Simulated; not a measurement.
# How long does CCSD(T) take for CBFS?

CBFS (SMILES F[B-]1=C=[S+]1) has 4 atoms, and is taken here as neutral and with spin multiplicity 1. A run at the CCSD(T)/def2-TZVPP level (135 basis functions) finished in 13 s, on 2 threads of an Arm Neoverse V1. Every run below took under a minute.

Neighbour distances: C–S 1.75 Å, B–S 1.75 Å, B–F 1.30 Å, B–C 1.52 Å. Single points, run with an electronic-structure code. Hardware for each run: 2 threads of an Arm Neoverse V1.

| Method | Basis | Energy (hartree) | Correlation energy (hartree) | HOMO–LUMO gap (eV) | Dipole (D) | Wall time | Notes |
| --- | --- | --- | --- | --- | --- | --- | --- |
| PBE0 | def2-TZVPD (160 functions) | −560.69727 | – | 3.44 | 2.01 | 3.0 s | also forces |
| CCSD(T) | def2-TZVPP (135 functions) | −560.24036 | −0.69252 | – | – | 13 s | 8 frozen orbitals |

No ratio is drawn from the two times, since the runs differ in settings.

Another geometry was used too. Neighbour distances: C–S 1.72 Å, B–S 1.79 Å, B–F 1.30 Å, B–C 1.52 Å. Single point, computed with an electronic-structure code. Settings: def2-SVP (60 functions); no search from other starts. r²SCAN-D4 took 0.87 s on 2 threads of an Arm Neoverse V1. Result: energy −560.56961 hartree.

The CCSD(T)/def2-TZVPP run was launched with `dft run input.yaml --threads 2 --pin off --max-ram 4350MiB --events-out events.jsonl --progress --plain --runs-dir runs`.

Each time is the wall time of a single run on a host shared with other jobs, which makes it rough. The times of the program are those of a development build of December 2026. Unless noted, its times include a search for a lower state from other starts. Results belong to these settings; their convergence is not shown here.
